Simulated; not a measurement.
# Si3H2F: results and run times by method

Si3H2F (SMILES F[SiH][SiH]=[Si]) has 6 atoms, and is taken here as neutral and with spin multiplicity 2. A run at the r²SCAN-D4/def2-SVP level (78 basis functions) finished in 6.0 s, on 1 thread of an Arm Neoverse V2.

Neighbour distances: Si–Si 2.21 to 2.27 Å, Si–F 1.66 Å, Si–H 1.49 to 1.50 Å. Single points, run with an electronic-structure code. Settings: unrestricted. Hardware for each run: 1 thread of an Arm Neoverse V2.

| Method | Basis | Energy (hartree) | Wall time | Notes |
| --- | --- | --- | --- | --- |
| r²SCAN-D4 | def2-SVP (78 functions) | −968.95286 | 6.0 s | no search from other starts |
| HF | STO-3G (34 functions) | −955.84961 | 2.5 s |  |

No ratio is drawn from the two times, since the runs differ in settings. ⟨S²⟩ of the unrestricted determinant reaches 1.53, against 0.75 for a pure spin state.

The r²SCAN-D4/def2-SVP run was launched with `dft run input.yaml --threads 1 --pin off --max-ram 2610MiB --events-out events.jsonl --progress --plain --runs-dir runs`.

Times are wall-clock times, each measured once on a host shared with other jobs, which makes it rough. The program was a development build of December 2026, and later builds may differ in speed. Unless noted, its times include a search for a lower state from other starts. Results belong to these settings; their convergence is not shown here.
